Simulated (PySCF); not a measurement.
What PBE and CCSDT cost for SrO

SrO (SMILES [O][Sr]) has 2 atoms, and is taken here as neutral and with spin multiplicity 3, which need not be its ground state. A run at the CCSDT/STO-3G level (27 basis functions) took 3.0 s in PySCF, on 1 thread of an Arm Neoverse V1. Every run below took under a minute.

Neighbour distances: Sr–O 2.00 Å. Single points, run with PySCF 2.14.0. Settings: STO-3G (27 functions); unrestricted. Each run used 1 thread of an Arm Neoverse V1.

Method   Energy (hartree)  Correlation energy (hartree)  Dipole (D)  Wall time  Notes
PBE      −3174.03038       –                             1.26        4.8 s
r²SCAN   −3174.62957       –                             1.57        10 s
B3LYP    −3174.58926       –                             1.45        4.8 s
M06-2X   −3174.64317       –                             1.79        8.1 s
PBE0     −3174.27192       –                             1.47        3.9 s
B2PLYP   −3174.12950       –                             –           3.9 s      15 frozen orbitals
MP2      −3172.82091       −0.02250                      –           0.86 s     15 frozen orbitals
CISD     −3172.82703       −0.02862                      –           0.84 s     15 frozen orbitals
CCSD(T)  −3172.83109       −0.03268                      –           1.1 s      15 frozen orbitals
CCSDT    −3172.83123       −0.03282                      –           3.0 s      15 frozen orbitals

At the same numerical settings on the same kind of machine, PBE0 took about 0.81 times as long as PBE, B2PLYP about 0.81 times and CCSDT about 0.62 times. A ratio under one can come from fewer iterations or a quieter host. No ratio to PBE is drawn for MP2, CISD or CCSD(T), because of a very short run. CCSDT lies 0.14 millihartree below CCSD(T).

The CCSDT run was launched with:
    OMP_NUM_THREADS=1 python job.py

Each time is the wall time of a single run on a shared host, where other jobs can slow it. The results hold for the settings shown, and need not be converged.
